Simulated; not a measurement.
# Si20C20HF: results and run times by method

The system is a slab of composition Si20C20HF. A run at the HSE06-D3(BJ) level (42 atoms, 3×2×1 k mesh) took 3.5 min, on 4 threads of an Intel Xeon 6975P-C (Granite Rapids). Every run below took under five minutes.

Cell: 42 atoms, edges of 6.166, 8.720 and 21.666 Å, angles of 90°. Single points, computed with an electronic-structure code. Settings: a 3×2×1 k mesh; no spin polarisation. Hardware for each run: 4 threads of an Intel Xeon 6975P-C (Granite Rapids).
- PBE (plane waves to 420 eV with PAW; also forces): 10 s; gap 0.01 eV, largest force 3.367 eV/Å
- RPBE (plane waves to 420 eV with PAW; also forces): 10 s; gap 0.02 eV, largest force 3.301 eV/Å
- r²SCAN (plane waves to 500 eV with PAW; also forces): 23 s; gap 0.09 eV, largest force 3.827 eV/Å
- HSE06-D3(BJ) (plane waves to 420 eV with PAW): 3.5 min; gap 0.55 eV

No ratio to PBE is drawn for r²SCAN or HSE06-D3(BJ), since the runs differ in settings. The gap is 0.54 eV wider with HSE06-D3(BJ) than with PBE. The forces show that the atoms are well away from equilibrium.

The HSE06-D3(BJ) run was launched with `dft run input.yaml --threads 4 --pin off --max-ram 8192MiB --backend cpu --events-out ev --progress --plain --runs-dir out`.

Each time is the wall time of a single run on a shared host, where other jobs can slow it. The times of the program are those of a development build of December 2026. Gaps lie between the cell's highest filled and lowest empty level on the k mesh. The results hold for the settings shown, and need not be converged.
